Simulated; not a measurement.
How long does HSE06 take for BSiNH4OF2?

BSiNH4OF2 (SMILES NB(O)[SiH](F)F) has 10 atoms, and is taken here as neutral and with spin multiplicity 3, which need not be its ground state. A run at the HSE06/6-31G* level (96 basis functions) needed 5.5 s, on 4 threads of an Intel Xeon 6975P-C (Granite Rapids). Every run below took under ten seconds.

Neighbour distances include: Si–F 1.60 Å, B–Si 2.02 Å, B–O 1.37 Å, B–N 1.40 Å. Single points, run with an electronic-structure code. Settings: restricted open-shell. Hardware for each run: 4 threads of an Intel Xeon 6975P-C (Granite Rapids).

Method         Basis                     Energy (hartree)  Wall time
revPBE-D3(BJ)  def2-SVP (108 functions)  −645.88616        4.4 s
HSE06          6-31G* (96 functions)     −645.87028        5.5 s

No ratio is drawn from the two times, since the runs differ in settings.

The HSE06/6-31G* run was launched with:
    dft run in.yaml --threads 4 --pin off --events-out ev --progress --plain --max-ram 10444MiB

Times are wall-clock times, each measured once on a host shared with other jobs, which makes it rough. The times of the program are those of a development build of December 2026. Unless noted, its times include a search for a lower state from other starts. The results hold for the settings shown, and need not be converged.
